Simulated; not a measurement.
# Timings for C2H3AlSn: HF and r²SCAN

C2H3AlSn (SMILES [AlH2][CH]=[C]=[Sn]) has 7 atoms, and is taken here as neutral and with spin multiplicity 1. A run at the r²SCAN-D4/def2-SVP level (87 basis functions) took 2.5 s, on 1 thread of an Intel Xeon Platinum 8259CL (Cascade Lake). Every run below took under ten seconds.

Neighbour distances include: Sn–C 2.02 Å, Al–C 1.99 Å, C–C 1.32 Å, Al–H 1.55 to 1.56 Å. Single points, run with an electronic-structure code. Each run used 1 thread of an Intel Xeon Platinum 8259CL (Cascade Lake).
- r²SCAN-D4 (def2-SVP, 87 functions; no search from other starts; core potential): 2.5 s; energy −534.50339 hartree
- HF (STO-3G, 49 functions): 1.2 s; energy −6278.69053 hartree

No ratio is drawn from the two times, since the runs differ in settings.

The r²SCAN-D4/def2-SVP run was launched with `dft run input.yaml --threads 1 --pin off --max-ram 2610MiB --events-out events.jsonl --progress --plain --runs-dir runs`.

Each time is the wall time of a single run on a host shared with other jobs, which makes it rough. The program was a development build of December 2026, and later builds may differ in speed. Unless noted, its times include a search for a lower state from other starts. Results belong to these settings; their convergence is not shown here.
